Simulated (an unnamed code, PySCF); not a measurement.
# What r²SCAN and CCSD(T) cost for C5H4F3P

C5H4F3P (SMILES FC(F)(F)c1ccc[pH]1) has 13 atoms, and is taken here as neutral and with spin multiplicity 1. A run at the CCSD(T)/def2-SVP level (150 basis functions) finished in 74 s in the unnamed code, on 2 threads of an Intel Xeon at 2.7 GHz.

Neighbour distances include: C–P 1.82 to 1.83 Å, C–F 1.34 to 1.35 Å, C–C 1.36 to 1.49 Å, P–H 1.43 Å. Single points, computed with the unnamed code. Each run used 2 threads of an Intel Xeon at 2.7 GHz.

| Method | Basis | Energy (hartree) | Correlation energy (hartree) | Wall time | Notes |
| --- | --- | --- | --- | --- | --- |
| MP2 | def2-TZVPP (346 functions) | −832.58432 | −1.67224 | 24 s | 13 frozen orbitals |
| CCSD(T) | def2-SVP (150 functions) | −831.60910 | −1.40255 | 74 s | 13 frozen orbitals |

No cost ratio is given, since the runs differ in settings.

Another geometry was used too. Neighbour distances include: C–P 1.80 to 1.82 Å, C–F 1.34 to 1.35 Å, C–C 1.35 to 1.48 Å, P–H 1.40 Å. NMR calculation with field gradients and fields on a grid, run with PySCF 2.14.0 (with in-house routines). Settings: pcSseg-1 (180 functions); density fitting; PBE0. Result: mean C shielding 41.8 ppm, mean H shielding 24.76 ppm, HOMO–LUMO gap 5.55 eV.

Neighbour distances include: C–P 1.80 to 1.82 Å, C–F 1.34 to 1.35 Å, C–C 1.35 to 1.48 Å, P–H 1.40 Å. Single point, computed with the unnamed code. Settings: def2-SVP (150 functions); no search from other starts. r²SCAN-D4 took 3.3 s on 2 threads of an Intel Xeon at 2.7 GHz. Result: energy −833.06056 hartree.

The CCSD(T)/def2-SVP run was launched with `dft run input.yaml --threads 2 --pin off --max-ram 5220MiB --events-out events.jsonl --progress --plain --runs-dir runs`.

Times are wall-clock times, each measured once on a shared host, where other jobs can slow it. The unnamed code was a development build of December 2026, and later builds may differ in speed. Unless noted, its times include a search for a lower state from other starts. Results belong to these settings; their convergence is not shown here.
